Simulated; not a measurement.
# The cost of calculations on C3H4

C3H4 (SMILES C1=CC1) has 7 atoms, and is taken here as neutral and with spin multiplicity 3, which need not be its ground state. A run at the MP2/cc-pVDZ level (62 basis functions) finished in 0.26 s, on 1 thread of an Arm Neoverse V1.

Neighbour distances: C–C 1.29 to 1.50 Å, C–H 1.08 to 1.09 Å. Single point, run with an electronic-structure code. Settings: aug-cc-pVDZ (105 functions); unrestricted; density fitting. r²SCAN-D3(BJ) took 0.60 s on 4 threads of an AMD EPYC 9R45 (Zen 5). Result: energy −116.41154 hartree.

Neighbour distances: C–C 1.29 to 1.50 Å, C–H 1.08 to 1.09 Å. Single point, run with an electronic-structure code. Settings: cc-pVDZ (62 functions); unrestricted; density fitting. MP2 (3 frozen orbitals) took 0.26 s on 1 thread of an Arm Neoverse V1. Result: energy −116.05911 hartree, correlation energy −0.35180 hartree.

The MP2/cc-pVDZ run was launched with `dft run input.yaml --threads 1 --pin off --max-ram 3480MiB --events-out events.jsonl --progress --plain --runs-dir runs`.

Each time is the wall time of a single run on a shared host, where other jobs can slow it. The program was a development build of December 2026, and later builds may differ in speed. Unless noted, its times include a search for a lower state from other starts. Results belong to these settings; their convergence is not shown here.
